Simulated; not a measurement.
# Timings for BSi2H4Cl: HF and r²SCAN

BSi2H4Cl (SMILES [SiH3][Si]BCl) has 8 atoms, and is taken here as neutral and with spin multiplicity 1. A run at the r²SCAN-D4/def2-SVP level (88 basis functions) needed 1.9 s, on 1 thread of an Intel Xeon 6975P-C (Granite Rapids). Every run below took under ten seconds.

Neighbour distances include: Si–Si 2.29 Å, B–Cl 1.76 Å, B–Si 1.90 Å, Si–H 1.47 Å. Single points, run with an electronic-structure code. Hardware for each run: 1 thread of an Intel Xeon 6975P-C (Granite Rapids).

| Method | Basis | Energy (hartree) | HOMO–LUMO gap (eV) | Wall time | Notes |
| --- | --- | --- | --- | --- | --- |
| r²SCAN-D4 | def2-SVP (88 functions) | −1065.93275 | 1.35 | 1.9 s | no search from other starts |
| HF | STO-3G (36 functions) | −1052.43832 | – | 0.16 s |  |

No ratio is drawn from the two times, since the runs differ in settings.

The r²SCAN-D4/def2-SVP run was launched with `dft run input.yaml --threads 1 --pin off --max-ram 2610MiB --events-out events.jsonl --progress --plain --runs-dir runs`.

Each time is the wall time of a single run on a shared host, where other jobs can slow it. The times of the program are those of a development build of December 2026. Unless noted, its times include a search for a lower state from other starts. Results belong to these settings; their convergence is not shown here.
